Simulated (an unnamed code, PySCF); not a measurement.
# CH2F: results and run times by method

CH2F (SMILES [CH2-]F) has 4 atoms, and is taken here with a charge of −1 and with spin multiplicity 1. A run at the CCSD(T)/def2-TZVPPD level (111 basis functions) took 4.0 s in the unnamed code, on 2 threads of an Arm Neoverse N1.

Neighbour distances: C–F 1.48 Å, C–H 1.12 Å. Single points, run with PySCF 2.14.0 (with in-house routines).

| Method | Basis | Energy (hartree) | Correlation energy (hartree) | HOMO–LUMO gap (eV) | Notes |
| --- | --- | --- | --- | --- | --- |
| PBE-D3(BJ) | ma-def2-TZVP (82 functions) | −138.99027 | – | 1.52 | density fitting |
| r²SCAN-D3(BJ) | ma-def2-TZVP (82 functions) | −139.06615 | – | 2.11 | density fitting |
| HF | jun-cc-pV(T+d)Z (106 functions) | −138.41639 | – | 7.57 | density fitting |
| B3LYP-D3(BJ) | ma-def2-TZVP (82 functions) | −139.14580 | – | 2.72 | density fitting |
| HSE06 | ma-def2-TZVP (82 functions) | −138.99990 | – | 2.36 | density fitting |
| PBE0-D3(BJ) | jun-cc-pV(T+d)Z (106 functions) | −138.98260 | – | 3.47 | density fitting |
| MP2 | jun-cc-pV(T+d)Z (106 functions) | −138.86807 | −0.45161 | – | 2 frozen orbitals |
| CCSD(T) | jun-cc-pV(T+d)Z (106 functions) | −138.89678 | −0.48032 | – | 2 frozen orbitals |

No ratio to PBE-D3(BJ)/ma-def2-TZVP is drawn for the higher levels, because of different hardware or settings or a very short run. The highest filled level lies above zero in at least one run, where the extra charge is then held only by the finite basis. MP2/jun-cc-pV(T+d)Z gives 94 % of the correlation energy of CCSD(T)/jun-cc-pV(T+d)Z.

Another geometry was used too. Neighbour distances: C–F 1.49 Å, C–H 1.12 Å. Single points, run with the unnamed code. Settings: def2-TZVPPD (111 functions). Each one ran with 2 threads of an Arm Neoverse N1.

| Method | Energy (hartree) | Correlation energy (hartree) | HOMO–LUMO gap (eV) | Wall time | Notes |
| --- | --- | --- | --- | --- | --- |
| PBE-D4 | −138.98812 | – | – | 1.1 s |  |
| r²SCAN-D4 | −139.06463 | – | – | 2.3 s |  |
| PBE0-D4 | −138.98632 | – | 3.64 | 1.1 s |  |
| CCSD(T) | −138.89775 | −0.47646 | – | 4.0 s | 2 frozen orbitals |

With matching settings and hardware, r²SCAN-D4 took about 2.1 times as long as PBE-D4, PBE0-D4 about as long and CCSD(T) about 3.7 times. The highest filled level lies above zero in at least one run, where the extra charge is then held only by the finite basis.

The CCSD(T)/def2-TZVPPD run was launched with `dft run in.yaml --threads 2 --pin off --events-out ev --progress --plain --max-ram 4352MiB`.

Each time is the wall time of a single run on a shared host, where other jobs can slow it. The times of the unnamed code are those of a development build of December 2026. Unless noted, its times include a search for a lower state from other starts. The results hold for the settings shown, and need not be converged.
